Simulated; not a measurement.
# C4H12GeO: results and run times by method

C4H12GeO has 18 atoms, and is taken here with a charge of +1 and with spin multiplicity 2. A run at the PBE0-D4/def2-TZVP level (275 basis functions) finished in 15 s, on 4 threads of an Arm Neoverse V1.

Neighbour distances include: Ge–O 1.79 Å, Ge–C 1.94 Å, C–O 1.41 Å, C–C 1.52 Å. Single points, run with an electronic-structure code. Settings: def2-TZVP (275 functions); unrestricted; no search from other starts. Each one ran with 4 threads of an Arm Neoverse V1.

| Method | Energy (hartree) | Wall time | Notes |
| --- | --- | --- | --- |
| PBE-D4 | −2311.03426 | 7.5 s | started from an earlier run |
| PBE0-D4 | −2311.10969 | 15 s |  |
| ωB97M-V | −2311.39011 | 99 s | started from an earlier run |

No ratio to PBE-D4 is drawn for PBE0-D4 or ωB97M-V, because of different settings or a start from an earlier run.

The PBE0-D4 run was launched with `dft run in.yaml --threads 4 --pin off --events-out ev --progress --plain --max-ram 4787MiB`.

Each time is the wall time of a single run on a host shared with other jobs, which makes it rough. The times of the program are those of a development build of December 2026. The results hold for the settings shown, and need not be converged.
